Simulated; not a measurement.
# How long does r²SCAN take for K2SiAs2?

The system is a crystal of composition K2SiAs2. A relaxation of cell and atoms at the r²SCAN+rVV10 level (5 atoms, 8×8×8 k mesh) took 6.7 min, on 2 threads of an Intel Xeon at 2.5 GHz (Skylake/Cascade Lake). Every run below took under ten minutes.

Starting cell: 5 atoms, space group Immm, edges of 7.710 Å, angles of 153.8°, 131.1° and 56.3°, 30.32 Å³ per atom. Relaxation of cell and atoms, run with an electronic-structure code. Settings: plane waves to 500 eV with PAW; an 8×8×8 k mesh; no spin polarisation. r²SCAN+rVV10 took 6.7 min on 2 threads of an Intel Xeon at 2.5 GHz (Skylake/Cascade Lake). Result: relaxed volume 30.60 Å³/atom, no gap.

Starting cell: 5 atoms, space group Immm, edges of 7.501 Å, angles of 147.7°, 138.5° and 53.5°, 29.69 Å³ per atom. Relaxation of cell and atoms, run with an electronic-structure code. Settings: plane waves to 420 eV with PAW; a 6×6×6 k mesh; no spin polarisation. PBEsol took 8.5 min on 2 threads of an Intel Xeon at 2.5 GHz (Skylake/Cascade Lake). Result: relaxed volume 26.56 Å³/atom, no gap.

The r²SCAN+rVV10 run was launched with `dft run input.yaml --threads 2 --pin off --max-ram 2211MiB --backend cpu --events-out ev --progress --plain --runs-dir out`.

Times are wall-clock times, each measured once on a host shared with other jobs, which makes it rough. The times of the program are those of a development build of December 2026. The results hold for the settings shown, and need not be converged.
